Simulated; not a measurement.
In20P20H2 at 3 levels of theory: results, times and hardware

The system is a slab of composition In20P20H2. A run at the r²SCAN level (42 atoms, 2×2×1 k mesh) needed 2.7 min, on 4 threads of an Intel Xeon Platinum 8259CL (Cascade Lake). Every run below took under five minutes.

Cell: 42 atoms, edges of 8.300, 11.738 and 23.800 Å, angles of 90°. Single points with forces, run with an electronic-structure code. Settings: a 2×2×1 k mesh; no spin polarisation. Hardware for each run: 4 threads of an Intel Xeon Platinum 8259CL (Cascade Lake).

Method         Basis        Gap (eV)  Largest force (eV/Å)  Wall time
PBE            PAW, 420 eV  0.67      1.407                 56 s
revPBE-D3(BJ)  PAW, 420 eV  0.73      1.298                 57 s
r²SCAN         PAW, 500 eV  0.91      1.420                 2.7 min

No ratio to PBE is drawn for r²SCAN, since the runs differ in settings. The forces show that the atoms are well away from equilibrium.

The r²SCAN run was launched with:
    dft run input.yaml --threads 4 --pin off --max-ram 8192MiB --backend cpu --events-out ev --progress --plain --runs-dir out

Times are wall-clock times, each measured once on a host shared with other jobs, which makes it rough. The program was a development build of December 2026, and later builds may differ in speed. Gaps lie between the cell's highest filled and lowest empty level on the k mesh. The results hold for the settings shown, and need not be converged.
